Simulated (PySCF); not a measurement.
# C4H7ClOSi: results and run times by method

C4H7ClOSi (SMILES CC=C([SiH3])C(=O)Cl) has 14 atoms, and is taken here as neutral and with spin multiplicity 1. An NMR calculation at the PBE0 level (247 basis functions) took 62 s in PySCF, on 1 thread of an Arm Neoverse V1.

Neighbour distances include: C–Cl 1.79 Å, Si–C 1.91 Å, C–O 1.19 Å, C–C 1.34 to 1.48 Å. NMR calculations with field gradients, computed with PySCF 2.14.0 (with in-house routines). Settings: density fitting.

| Method | Basis | Mean C shielding (ppm) | Mean H shielding (ppm) | HOMO–LUMO gap (eV) | Wall time | Hardware | Notes |
| --- | --- | --- | --- | --- | --- | --- | --- |
| KT3 | pcSseg-1 (168 functions) | 66.0 | 27.88 | 3.94 | 24 s | 1 thread, AMD EPYC 9R45 (Zen 5) | also a triplet excitation |
| PBE0 | Sadlej pVTZ (247 functions) | 70.2 | 27.86 | 6.05 | 62 s | 1 thread, Arm Neoverse V1 |  |

No cost ratio is given, since the runs differ in hardware and settings.

Times are wall-clock times, each measured once on a host shared with other jobs, which makes it rough. Results belong to these settings; their convergence is not shown here.
